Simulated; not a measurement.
# C2H17N5SiTi at 10 levels of theory: results, times and hardware

C2H17N5SiTi has 26 atoms, and is taken here as neutral and with spin multiplicity 1. A run at the CCSD(T)/def2-TZVP level (384 basis functions) took 30 s, on one NVIDIA H100 GPU and 4 threads of an AMD EPYC 7R13 (Zen 3).

Neighbour distances include: Ti–N 1.87 to 2.27 Å, Si–N 1.75 Å, C–N 1.44 Å, Ti–H 2.23 Å. The geometry comes from a search for a transition state. Single points, run with an electronic-structure code. Hardware for each run: one NVIDIA H100 GPU and 4 threads of an AMD EPYC 7R13 (Zen 3).

| Method | Basis | Energy (hartree) | Dipole (D) | Wall time | Notes |
| --- | --- | --- | --- | --- | --- |
| LDA | def2-TZVPP | −1493.21532 | 1.28 | 7.2 s | also forces |
| PBE-D4 | def2-TZVPP | −1498.65125 | 1.26 | 5.6 s | also forces |
| B97M-V | def2-TZVPP | −1499.11195 | 1.33 | 6.0 s | also forces |
| r²SCAN-D4 | def2-TZVPP | −1499.19973 | 1.24 | 5.3 s | also forces |
| B3LYP-D4 | def2-TZVPP | −1499.53484 | 1.16 | 6.0 s | also forces |
| PBE0-D4 | def2-TZVPP | −1498.70779 | 1.16 | 4.7 s | also forces |
| ωB97M-V | def2-TZVPP | −1499.17906 | 1.16 | 8.1 s | also forces |
| PBE-QIDH | def2-TZVPP | −1498.44323 | – | 5.0 s |  |
| MP2 | def2-TZVPP | −1497.50073 | – | 7.2 s |  |
| CCSD(T) | def2-TZVP (384 functions) | −1497.55857 | – | 30 s |  |

No ratio to PBE-D4/def2-TZVPP is drawn for the higher levels, because of different settings or a GPU on a shared host.

Times are wall-clock times, each measured once on a host shared with other jobs, which makes it rough. Other jobs may have used the GPU too. The program was a development build of December 2026, and later builds may differ in speed. Unless noted, its times include a search for a lower state from other starts. The results hold for the settings shown, and need not be converged.
